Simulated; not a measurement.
What PBE and CCSD(T) cost for CSi5

CSi5 has 6 atoms, and is taken here as neutral and with spin multiplicity 1. A run at the CCSD(T)/def2-TZVPP level (241 basis functions) finished in 21 s, on 4 threads of an Intel Xeon 6975P-C (Granite Rapids), building on an earlier run. Every run below took under a minute.

Neighbour distances: Si–Si 2.44 to 2.55 Å, Si–C 1.90 to 2.26 Å. Single points, run with an electronic-structure code. Settings: no search from other starts. Each one ran with 4 threads of an Intel Xeon 6975P-C (Granite Rapids).

Method     Basis                       Energy (hartree)  Correlation energy (hartree)  HOMO–LUMO gap (eV)  Wall time  Notes
BLYP-D4    def2-TZVP (216 functions)   −1485.57575       –                             2.94                1.8 s      started from an earlier run
PBE-D4     def2-TZVP (216 functions)   −1484.82531       –                             2.94                1.6 s      started from an earlier run
r²SCAN-D4  def2-TZVP (216 functions)   −1485.42098       –                             3.19                2.9 s      started from an earlier run
HF         STO-3G (50 functions)       −1465.19935       –                             10.64               0.20 s
BHLYP-D4   def2-TZVP (216 functions)   −1485.52370       –                             5.95                3.0 s      started from an earlier run
PBE0-D4    def2-TZVP (216 functions)   −1484.93636       –                             4.45                3.0 s      started from an earlier run
MP2        def2-TZVP (216 functions)   −1483.19365       −0.74676                      –                   2.8 s      26 frozen orbitals; started from an earlier run
RPA@PBE    def2-TZVP (216 functions)   −1483.53455       −1.15035                      –                   3.9 s      26 frozen orbitals; started from an earlier run
CCSD(T)    def2-TZVPP (241 functions)  −1483.24909       −0.80191                      –                   21 s       26 frozen orbitals; started from an earlier run

No ratio to PBE-D4/def2-TZVP is drawn for the higher levels, because of different settings or a start from an earlier run.

The CCSD(T)/def2-TZVPP run was launched with:
    dft run in.yaml --threads 4 --pin off --events-out ev --progress --plain --max-ram 4787MiB

Each time is the wall time of a single run on a shared host, where other jobs can slow it. The program was a development build of December 2026, and later builds may differ in speed. Results belong to these settings; their convergence is not shown here.
